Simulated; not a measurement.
What r²SCAN and CCSD(T) cost for C5H5NOS

C5H5NOS (SMILES O=Cc1c[nH]cc1S) has 13 atoms, and is taken here as neutral and with spin multiplicity 1. A run at the CCSD(T)/def2-SVP level (141 basis functions) finished in 59 s, on 2 threads of an Arm Neoverse V1.

Neighbour distances include: C–S 1.76 Å, C–O 1.22 Å, C–N 1.35 to 1.39 Å, C–C 1.38 to 1.45 Å. Single points, run with an electronic-structure code. Hardware for each run: 2 threads of an Arm Neoverse V1.

Method   Basis                       Energy (hartree)  Correlation energy (hartree)  Wall time  Notes
MP2      def2-TZVPP (329 functions)  −720.59980        −1.39720                      19 s       12 frozen orbitals
CCSD(T)  def2-SVP (141 functions)    −719.91847        −1.21724                      59 s       12 frozen orbitals

No cost ratio is given, since the runs differ in settings.

Another geometry was used too. Neighbour distances include: C–S 1.75 Å, C–O 1.22 Å, C–N 1.34 to 1.37 Å, C–C 1.37 to 1.43 Å. Single point, computed with an electronic-structure code. Settings: def2-SVP (141 functions); no search from other starts. r²SCAN-D4 took 3.6 s on 2 threads of an Arm Neoverse V1. Result: energy −721.13296 hartree, HOMO–LUMO gap 3.09 eV.

The CCSD(T)/def2-SVP run was launched with:
    dft run input.yaml --threads 2 --pin off --max-ram 5220MiB --events-out events.jsonl --progress --plain --runs-dir runs

Each time is the wall time of a single run on a shared host, where other jobs can slow it. The program was a development build of December 2026, and later builds may differ in speed. Unless noted, its times include a search for a lower state from other starts. The results hold for the settings shown, and need not be converged.
